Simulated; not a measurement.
# The cost of calculations on Hf32CHO63

The system is a supercell of composition Hf32CHO63 with a charge of +1 per cell. A run at the HSE06 level (97 atoms, 1×1×1 k mesh) finished in 17 s, on one NVIDIA H100 GPU and 4 threads of an AMD EPYC 7R13 (Zen 3), building on an earlier run. Every run below took under a minute.

Cell: 97 atoms, edges of 10.589, 11.438 and 10.203 Å, angles of 90°, 90° and 62.4°, 11.29 Å³ per atom. Single points with forces, run with an electronic-structure code. Settings: no spin polarisation. Hardware for each run: one NVIDIA H100 GPU and 4 threads of an AMD EPYC 7R13 (Zen 3).

| Method | Basis | k mesh | Gap (eV) | Largest force (eV/Å) | Wall time | Notes |
| --- | --- | --- | --- | --- | --- | --- |
| PBE | PAW (an earlier set), 420 eV | 2×2×2 shifted | 2.95 | 0.041 | 14 s | started from an earlier run; also populations and analysis of states |
| r²SCAN | PAW (an earlier set), 500 eV | 1×1×1 | 3.45 | 0.212 | 4.0 s |  |
| HSE06 | PAW (an earlier set), 420 eV | 1×1×1 | 4.40 | 0.282 | 17 s | started from an earlier run; also populations and analysis of states |

No ratio to PBE is drawn for r²SCAN or HSE06, since the runs differ in settings.

Each time is the wall time of a single run on a host shared with other jobs, which makes it rough. Other jobs may have used the GPU too. The program was a development build of December 2026, and later builds may differ in speed. Gaps lie between the cell's highest filled and lowest empty level on the k mesh. The results hold for the settings shown, and need not be converged.
